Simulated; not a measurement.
# How long does r²SCAN take for C2H2Al2B?

C2H2Al2B has 7 atoms, and is taken here with a charge of −1 and with spin multiplicity 1. A run at the r²SCAN-D4/def2-SVPD level (124 basis functions) took 2.7 s, on 2 threads of an Arm Neoverse V1.

Neighbour distances include: Al–Al 2.59 Å, Al–C 2.00 to 2.21 Å, Al–B 2.03 Å, C–C 1.29 Å. Single points, computed with an electronic-structure code. Each run used 2 threads of an Arm Neoverse V1.

| Method | Basis | Energy (hartree) | Wall time | Notes |
| --- | --- | --- | --- | --- |
| r²SCAN-D4 | def2-SVPD (124 functions) | −586.65860 | 2.7 s | no search from other starts |
| HF | STO-3G (35 functions) | −577.92870 | 0.14 s |  |

No ratio is drawn from the two times, since the runs differ in settings.

The r²SCAN-D4/def2-SVPD run was launched with `dft run input.yaml --threads 2 --pin off --max-ram 4350MiB --events-out events.jsonl --progress --plain --runs-dir runs`.

Times are wall-clock times, each measured once on a host shared with other jobs, which makes it rough. The times of the program are those of a development build of December 2026. Unless noted, its times include a search for a lower state from other starts. Results belong to these settings; their convergence is not shown here.
